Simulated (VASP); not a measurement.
Timings for AcTe: PBE and r²SCAN

The system is a crystal of composition AcTe. A run at the r²SCAN level (2 atoms, 10×10×8 k mesh) finished in 8.1 min in VASP, with 1 MPI rank on an Intel Xeon.

Cell: 2 atoms, space group P-6m2, edges of 4.466, 4.466 and 4.411 Å, angles of 90°, 90° and 120°, 38.10 Å³ per atom. Single points with forces and stress, computed with VASP 6.6.1. Settings: no spin polarisation. Hardware for each run: 1 MPI rank on an Intel Xeon.

Method  Basis                 k mesh   Gap (eV)  Pressure (GPa)  Wall time  Notes
PBE     PAW (Ac, Te), 500 eV  6×6×4    none      0.0             18 s       also fields on a grid
r²SCAN  PAW (Ac, Te), 800 eV  10×10×8  none      0.3             8.1 min

No cost ratio is given, since the runs differ in settings. The time of r²SCAN includes a first step with PBE, which took 1.8 min.

Each step of the r²SCAN run was launched with:
    mpirun -np 1 vasp_std > vasp.out

Times are wall-clock times, each measured once on a host shared with other jobs, which makes it rough. Results belong to these settings; their convergence is not shown here.
